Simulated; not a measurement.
# The cost of calculations on C5H6N2O2

C5H6N2O2 (SMILES COc1cn[nH]c1C=O) has 15 atoms, and is taken here as neutral and with spin multiplicity 1. A run at the r²SCAN-D4/def2-SVP level (156 basis functions) needed 5.7 s, on 2 threads of an Arm Neoverse V1. Every run below took under ten seconds.

Neighbour distances include: C–O 1.21 to 1.41 Å, N–N 1.31 Å, C–N 1.32 to 1.37 Å, C–C 1.41 to 1.44 Å. Single points, computed with an electronic-structure code. Each run used 2 threads of an Arm Neoverse V1.

| Method | Basis | Energy (hartree) | HOMO–LUMO gap (eV) | Wall time | Notes |
| --- | --- | --- | --- | --- | --- |
| r²SCAN-D4 | def2-SVP (156 functions) | −453.46574 | 3.60 | 5.7 s | no search from other starts |
| HF | STO-3G (51 functions) | −445.60848 | – | 0.42 s |  |

No ratio is drawn from the two times, since the runs differ in settings.

The r²SCAN-D4/def2-SVP run was launched with `dft run input.yaml --threads 2 --pin off --max-ram 5220MiB --events-out events.jsonl --progress --plain --runs-dir runs`.

Each time is the wall time of a single run on a shared host, where other jobs can slow it. The program was a development build of December 2026, and later builds may differ in speed. Unless noted, its times include a search for a lower state from other starts. Results belong to these settings; their convergence is not shown here.
